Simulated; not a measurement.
# How long does r²SCAN take for C3H6Be?

C3H6Be (SMILES [BeH][CH2]C=C) has 10 atoms, and is taken here as neutral and with spin multiplicity 1. A run at the r²SCAN-D4/def2-SVP level (81 basis functions) took 3.6 s, on 1 thread of an Intel Xeon at 2.5 GHz (Skylake/Cascade Lake). Every run below took under ten seconds.

Neighbour distances: C–C 1.32 to 1.50 Å, Be–C 1.74 Å, C–H 1.08 to 1.10 Å, Be–H 1.28 Å. Single points, computed with an electronic-structure code. Hardware for each run: 1 thread of an Intel Xeon at 2.5 GHz (Skylake/Cascade Lake).
- r²SCAN-D4 (def2-SVP, 81 functions; no search from other starts): 3.6 s; energy −132.42788 hartree
- HF (STO-3G, 26 functions): 0.34 s; energy −130.07674 hartree

No ratio is drawn from the two times, since the runs differ in settings.

The r²SCAN-D4/def2-SVP run was launched with `dft run input.yaml --threads 1 --pin off --max-ram 2610MiB --events-out events.jsonl --progress --plain --runs-dir runs`.

Each time is the wall time of a single run on a shared host, where other jobs can slow it. The times of the program are those of a development build of December 2026. Unless noted, its times include a search for a lower state from other starts. The results hold for the settings shown, and need not be converged.
